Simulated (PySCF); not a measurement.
# How long does PBE0 take for C3H4N2Zn?

C3H4N2Zn has 10 atoms, and is taken here with a charge of +2 and with spin multiplicity 1. A run at the PBE0-D3(BJ)/def2-TZVP level (227 basis functions) took 21 s in PySCF, on 1 thread of an Arm Neoverse N1. Every run below took under a minute.

Neighbour distances include: Zn–C 2.03 Å, N–N 1.37 Å, C–N 1.29 to 1.30 Å, C–C 1.47 to 1.49 Å. Single points, computed with PySCF 2.14.0 (with in-house routines). Settings: def2-TZVP (227 functions); density fitting. Each one ran with 1 thread of an Arm Neoverse N1.

| Method | Energy (hartree) | HOMO–LUMO gap (eV) | Wall time |
| --- | --- | --- | --- |
| BLYP-D3(BJ) | −2004.96600 | 1.39 | 46 s |
| PBE0-D3(BJ) | −2004.42926 | 3.76 | 21 s |
| ωB97X-D3(BJ) | −2004.97295 | 8.09 | 30 s |

At the same numerical settings on the same kind of machine, PBE0-D3(BJ) took about 0.46 times as long as BLYP-D3(BJ). A ratio under one can come from fewer iterations or a quieter host.

Times are wall-clock times, each measured once on a host shared with other jobs, which makes it rough. The results hold for the settings shown, and need not be converged.
